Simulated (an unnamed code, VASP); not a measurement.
# What HSE06 cost for CuS

The system is a crystal of composition CuS. A run at the HSE06 level (4 atoms, 3×3×2 k mesh) needed 17 min in VASP, with 1 MPI rank on an AMD EPYC (Zen 5).

Starting cell: 8 atoms, space group C2/c, edges of 7.441, 3.560 and 6.767 Å, angles of 108.4°, 120.1° and 96.1°, 17.43 Å³ per atom. Relaxation of cell and atoms, run with the unnamed code. Further output: DOS, Bader charges, populations and fields on a grid. Settings: plane waves to 500 eV with PAW; a 3×6×4 k mesh; spin-polarised; started from an earlier run; r²SCAN on 2 threads of an AMD EPYC 9R45 (Zen 5). Result: relaxed volume 16.74 Å³/atom, no gap.

Another cell: 4 atoms, space group C2/c, edges of 3.392, 3.392 and 5.955 Å, angles of 83.1°, 83.1° and 73.3°, 16.22 Å³ per atom. Single point with forces, stress, populations and fields on a grid, computed with VASP 6.6.1. Settings: plane waves to 520 eV with PAW (Cu, S); a 3×3×2 k mesh; spin-polarised. HSE06 took 17 min with 1 MPI rank on an AMD EPYC (Zen 5). Result: no gap, pressure 4.8 GPa, largest force 0.093 eV/Å.

The time of HSE06 includes a first step with PBE, which took 28 s.

Each step of the HSE06 run was launched with `mpirun -np 1 vasp_std > vasp.out`.

Each time is the wall time of a single run on a host shared with other jobs, which makes it rough. The 3×3×2 mesh is coarse, and a denser one would cost more. The results hold for the settings shown, and need not be converged.
